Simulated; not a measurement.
# Timings for Ir4Pt3: PBE and r²SCAN

The system is a crystal of composition Ir4Pt3. A run at the r²SCAN level (7 atoms, 8×8×8 k mesh) finished in 29 s, on 1 thread of an Arm Neoverse V2.

Cell: 7 atoms, space group Im-3m, edges of 5.325 Å, angles of 109.5°, 16.61 Å³ per atom. Single points with forces and stress, run with an electronic-structure code. Settings: an 8×8×8 k mesh; no spin polarisation. Each run used 1 thread of an Arm Neoverse V2.
- PBE (plane waves to 420 eV with PAW; also bands on a path, DOS, Bader charges, populations and fields on a grid): 98 s; no gap, pressure 0.0 GPa
- r²SCAN (plane waves to 500 eV with PAW): 29 s; no gap, pressure −6.0 GPa

No cost ratio is given, since the runs differ in settings.

The r²SCAN run was launched with `dft run input.yaml --threads 1 --pin off --max-ram 2560MiB --backend cpu --events-out ev --progress --plain --runs-dir out`.

Each time is the wall time of a single run on a host shared with other jobs, which makes it rough. The times of the program are those of a development build of December 2026. Results belong to these settings; their convergence is not shown here.
